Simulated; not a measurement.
# What PBE and r²SCAN cost for In3BiSb2

The system is a crystal of composition In3BiSb2. A run at the r²SCAN level (6 atoms, 6×6×6 k mesh) finished in 53 s, on 2 threads of an Arm Neoverse V2.

Cell: 6 atoms, space group Imm2, edges of 8.112 Å, angles of 146.4°, 60° and 131.9°, 36.31 Å³ per atom. Single points with forces, stress and bands on a path, computed with an electronic-structure code. Settings: a 6×6×6 k mesh; no spin polarisation. Hardware for each run: 2 threads of an Arm Neoverse V2.
- PBE (plane waves to 420 eV with PAW): 24 s; no gap, pressure 1.4 GPa, largest force 0.014 eV/Å
- r²SCAN (plane waves to 500 eV with PAW): 53 s; no gap, pressure 0.0 GPa, largest force 0.001 eV/Å

No cost ratio is given, since the runs differ in settings.

The r²SCAN run was launched with `dft run input.yaml --threads 2 --pin off --max-ram 3686MiB --backend cpu --events-out ev --progress --plain --runs-dir out`.

Times are wall-clock times, each measured once on a shared host, where other jobs can slow it. The program was a development build of December 2026, and later builds may differ in speed. Results belong to these settings; their convergence is not shown here.
